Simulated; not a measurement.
# The cost of calculations on C2H6Al

C2H6Al (SMILES C[CH][AlH2]) has 9 atoms, and is taken here as neutral and with spin multiplicity 2. A run at the r²SCAN-D4/def2-SVP level (76 basis functions) finished in 2.9 s, on 1 thread of an Arm Neoverse V2. Every run below took under ten seconds.

Neighbour distances: Al–C 1.95 Å, C–C 1.49 Å, Al–H 1.55 Å, C–H 1.09 Å. Single points, computed with an electronic-structure code. Settings: unrestricted. Each one ran with 1 thread of an Arm Neoverse V2.
- r²SCAN-D4 (def2-SVP, 76 functions; no search from other starts): 2.9 s; energy −321.96154 hartree
- HF (STO-3G, 25 functions): 0.14 s; energy −317.26545 hartree

No cost ratio is given, since the runs differ in settings.

The r²SCAN-D4/def2-SVP run was launched with `dft run input.yaml --threads 1 --pin off --max-ram 2610MiB --events-out events.jsonl --progress --plain --runs-dir runs`.

Each time is the wall time of a single run on a shared host, where other jobs can slow it. The program was a development build of December 2026, and later builds may differ in speed. Unless noted, its times include a search for a lower state from other starts. Results belong to these settings; their convergence is not shown here.
